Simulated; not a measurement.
# Timings for BSi2H6: r²SCAN, CCSD(T) and more

BSi2H6 (SMILES [SiH2]=[BH-][SiH3]) has 9 atoms, and is taken here with a charge of −1 and with spin multiplicity 1. A run at the CCSD(T)/def2-SVPD level (116 basis functions) finished in 3.6 s, on 2 threads of an Intel Xeon 6975P-C (Granite Rapids). Every run below took under ten seconds.

Neighbour distances: B–Si 1.85 to 1.98 Å, Si–H 1.51 to 1.52 Å, B–H 1.22 Å. Single points, run with an electronic-structure code. Hardware for each run: 2 threads of an Intel Xeon 6975P-C (Granite Rapids).
- PBE0 (def2-TZVPD, 177 functions; also forces): 2.5 s; energy −607.17448 hartree, HOMO–LUMO gap 4.21 eV
- MP2 (def2-TZVPPD, 235 functions; 11 frozen orbitals): 3.3 s; energy −606.41985 hartree, correlation energy −0.39193 hartree
- CCSD(T) (def2-SVPD, 116 functions; 11 frozen orbitals): 3.6 s; energy −606.20485 hartree, correlation energy −0.40516 hartree

No ratio to PBE0/def2-TZVPD is drawn for MP2/def2-TZVPPD or CCSD(T)/def2-SVPD, since the runs differ in settings.

Another geometry was used too. Neighbour distances: B–Si 1.84 to 1.93 Å, Si–H 1.49 to 1.51 Å, B–H 1.21 Å. Single point, computed with an electronic-structure code. Settings: def2-SVPD (116 functions); no search from other starts. r²SCAN-D4 took 1.1 s on 2 threads of an Intel Xeon 6975P-C (Granite Rapids). Result: energy −607.15758 hartree, HOMO–LUMO gap 2.90 eV.

The highest filled level lies above zero in at least one run, where the extra charge is then held only by the finite basis.

The CCSD(T)/def2-SVPD run was launched with `dft run input.yaml --threads 2 --pin off --max-ram 4350MiB --events-out events.jsonl --progress --plain --runs-dir runs`.

Each time is the wall time of a single run on a shared host, where other jobs can slow it. The times of the program are those of a development build of December 2026. Unless noted, its times include a search for a lower state from other starts. The results hold for the settings shown, and need not be converged.
